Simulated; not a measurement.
# The cost of calculations on LaInN2

The system is a crystal of composition LaInN2. A run at the HSE06 level (4 atoms, 6×6×4 k mesh) took 8.5 min, on 4 threads of an Arm Neoverse N1. Every run below took under ten minutes.

Cell: 4 atoms, space group P3m1, edges of 3.819, 3.819 and 5.937 Å, angles of 90°, 90° and 120°, 18.74 Å³ per atom. Single points with bands on a path and Wannier functions, run with an electronic-structure code. Settings: a 6×6×4 k mesh; no spin polarisation. Hardware for each run: 4 threads of an Arm Neoverse N1.
- PBE (plane waves to 420 eV with PAW): 15 s; gap 0.10 eV
- r²SCAN (plane waves to 500 eV with PAW): 15 s; gap 0.32 eV
- HSE06 (plane waves to 420 eV with PAW; also fields on a grid): 8.5 min; gap 0.92 eV

No ratio to PBE is drawn for r²SCAN or HSE06, since the runs differ in settings. From PBE to HSE06 the gap goes from 0.10 to 0.92 eV.

The HSE06 run was launched with `dft run input.yaml --threads 4 --pin off --max-ram 3686MiB --backend cpu --events-out ev --progress --plain --runs-dir out`.

Each time is the wall time of a single run on a host shared with other jobs, which makes it rough. The program was a development build of December 2026, and later builds may differ in speed. Gaps are read on the k mesh, which can miss the band edges. The results hold for the settings shown, and need not be converged.
